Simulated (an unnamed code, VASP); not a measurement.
# How long does r²SCAN take for CsGeBr3?

The system is a crystal of composition CsGeBr3. A relaxation of cell and atoms at the r²SCAN+rVV10 level (10 atoms, 4×4×4 k mesh) needed 74 min in VASP, with 1 MPI rank on an Intel Xeon.

Starting cell: 10 atoms, space group Pm-3m, edges of 7.738 Å, angles of 120°, 120° and 90°, 32.78 Å³ per atom. Relaxation of cell and atoms, computed with VASP 6.6.1. Settings: plane waves to 550 eV with PAW (Br, Cs_sv, Ge_d); a 4×4×4 k mesh; no spin polarisation. r²SCAN+rVV10 took 74 min with 1 MPI rank on an Intel Xeon. Result: relaxed volume 33.21 Å³/atom, gap 0.57 eV.

The time of r²SCAN+rVV10 includes a first relaxation with PBE, which took 20 min.

Starting cell: 10 atoms, space group I4/mcm, edges of 8.021 Å, angles of 120.2°, 120.2° and 89.7°, 36.40 Å³ per atom. Relaxation of cell and atoms, run with the unnamed code. Further output: fields on a grid. Settings: plane waves to 420 eV with PAW; a 4×4×4 k mesh; no spin polarisation. PBEsol result: relaxed volume 32.78 Å³/atom, gap 0.34 eV.

Each step of the r²SCAN+rVV10 run was launched with `mpirun -np 1 vasp_std > vasp.out`.

Times are wall-clock times, each measured once on a host shared with other jobs, which makes it rough. The unnamed code was a development build of December 2026. Gaps are read on the k mesh, which can miss the band edges. The results hold for the settings shown, and need not be converged.
